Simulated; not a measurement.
# Cd7Zn9Se16: results and run times by method

The system is an interface cell of composition Cd7Zn9Se16. A run at the HSE06 level (32 atoms, 4×4×1 k mesh) took 89 s, on one NVIDIA H100 GPU and 4 threads of an AMD EPYC 7R13 (Zen 3). Every run below took under five minutes.

Cell: 32 atoms, edges of 4.299, 4.299 and 44.032 Å, angles of 90°. Single points with forces, populations and analysis of states, computed with an electronic-structure code. Settings: a 4×4×1 k mesh; no spin polarisation. Each run used one NVIDIA H100 GPU and 4 threads of an AMD EPYC 7R13 (Zen 3).

| Method | Basis | Gap (eV) | Largest force (eV/Å) | Wall time | Notes |
| --- | --- | --- | --- | --- | --- |
| r²SCAN | PAW, 500 eV | 1.15 | 0.049 | 7.7 s | also fields on a grid |
| HSE06 | PAW, 420 eV | 1.62 | 0.038 | 89 s |  |

No ratio is drawn from the two times, since the runs differ in settings.

The HSE06 run was launched with `dft run in.yaml --threads 4 --pin off --max-ram 42750MiB --runs-dir r --events-out ev --progress --plain --backend cuda --devices 0, --max-vram 37GiB`.

Each time is the wall time of a single run on a shared host, where other jobs can slow it. Other jobs may have used the GPU too. The program was a development build of December 2026, and later builds may differ in speed. Gaps lie between the cell's highest filled and lowest empty level on the k mesh. The results hold for the settings shown, and need not be converged.
